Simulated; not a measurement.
# BSiH4F: results and run times by method

BSiH4F (SMILES FB[SiH3]) has 7 atoms, and is taken here as neutral and with spin multiplicity 3, which need not be its ground state. A run at the PBE0/def2-TZVPD level (156 basis functions) needed 14 s, on 1 thread of an Intel Xeon at 2.5 GHz (Skylake/Cascade Lake).

Neighbour distances: B–Si 2.04 Å, B–F 1.33 Å, Si–H 1.49 Å, B–H 1.20 Å. Single point, run with an electronic-structure code. Settings: def2-TZVPD (156 functions); unrestricted. PBE0 took 14 s on 1 thread of an Intel Xeon at 2.5 GHz (Skylake/Cascade Lake). Result: energy −416.27251 hartree.

Another geometry was used too. Neighbour distances: B–Si 1.98 Å, B–F 1.32 Å, Si–H 1.47 Å, B–H 1.18 Å. Single point, run with an electronic-structure code. Settings: def2-SVP (66 functions); unrestricted; no search from other starts. r²SCAN-D4 took 10 s on 1 thread of an Intel Xeon at 2.5 GHz (Skylake/Cascade Lake). Result: energy −416.18283 hartree.

A busy host probably lengthened the run of r²SCAN-D4.

The PBE0/def2-TZVPD run was launched with `dft run input.yaml --threads 1 --pin off --max-ram 2610MiB --events-out events.jsonl --progress --plain --runs-dir runs`.

Each time is the wall time of a single run on a host shared with other jobs, which makes it rough. The times of the program are those of a development build of December 2026. Unless noted, its times include a search for a lower state from other starts. Results belong to these settings; their convergence is not shown here.
